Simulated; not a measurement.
# The cost of calculations on Si52C

The system is a supercell of composition Si52C. A run at the HSE06 level (53 atoms, 1×1×1 shifted k mesh) needed 13 s, on one NVIDIA H100 GPU and 2 threads of an AMD EPYC 7R13 (Zen 3). Every run below took under a minute.

Cell: 53 atoms, edges of 11.603 Å, angles of 60°, 20.84 Å³ per atom. Single points with forces, run with an electronic-structure code. Settings: no spin polarisation. Hardware for each run: one NVIDIA H100 GPU and 2 threads of an AMD EPYC 7R13 (Zen 3).
- PBE (plane waves to 420 eV with PAW (an earlier set); 2×2×2 shifted mesh): 2.5 s; gap 0.25 eV, largest force 0.372 eV/Å
- r²SCAN (plane waves to 500 eV with PAW (an earlier set); 1×1×1 shifted mesh): 4.7 s; gap 0.27 eV, largest force 0.126 eV/Å
- HSE06 (plane waves to 420 eV with PAW (an earlier set); 1×1×1 shifted mesh): 13 s; largest force 0.151 eV/Å

No ratio to PBE is drawn for r²SCAN or HSE06, since the runs differ in settings. At one k point in this cell, the results of HSE06 may be off.

Each time is the wall time of a single run on a shared host, where other jobs can slow it. Other jobs may have used the GPU too. The times of the program are those of a development build of December 2026. Gaps lie between the cell's highest filled and lowest empty level on the k mesh. The results hold for the settings shown, and need not be converged.
